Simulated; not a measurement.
# SiN3H3: results and run times by method

SiN3H3 (SMILES N#[N+][SiH]N) has 7 atoms, and is taken here with a charge of +1 and with spin multiplicity 2. A run at the CCSD(T)/def2-SVP level (75 basis functions) needed 22 s, on 1 thread of an AMD EPYC (Zen 3). Every run below took under a minute.

Neighbour distances: Si–N 1.67 to 2.14 Å, N–N 1.10 Å, Si–H 1.48 Å, N–H 1.02 Å. Single points, computed with an electronic-structure code. Settings: unrestricted. Hardware for each run: 1 thread of an AMD EPYC (Zen 3).
- PBE0 (def2-TZVPD, 181 functions; also forces): 24 s; energy −455.02887 hartree
- MP2 (def2-TZVPP, 177 functions; 8 frozen orbitals): 17 s; energy −454.54149 hartree, correlation energy −0.67082 hartree
- CCSD(T) (def2-SVP, 75 functions; 8 frozen orbitals): 22 s; energy −454.15797 hartree, correlation energy −0.59514 hartree

No ratio to PBE0/def2-TZVPD is drawn for MP2/def2-TZVPP or CCSD(T)/def2-SVP, since the runs differ in settings.

Another geometry was used too. Neighbour distances: Si–N 1.67 to 1.70 Å, N–N 1.14 Å, Si–H 1.43 Å, N–H 1.01 to 1.02 Å. Single point, computed with an electronic-structure code. Settings: def2-SVP (75 functions); unrestricted; no search from other starts. r²SCAN-D4 took 6.9 s on 1 thread of an AMD EPYC (Zen 3). Result: energy −454.90747 hartree.

The CCSD(T)/def2-SVP run was launched with `dft run input.yaml --threads 1 --pin off --max-ram 2610MiB --events-out events.jsonl --progress --plain --runs-dir runs`.

Times are wall-clock times, each measured once on a shared host, where other jobs can slow it. The program was a development build of December 2026, and later builds may differ in speed. Unless noted, its times include a search for a lower state from other starts. Results belong to these settings; their convergence is not shown here.
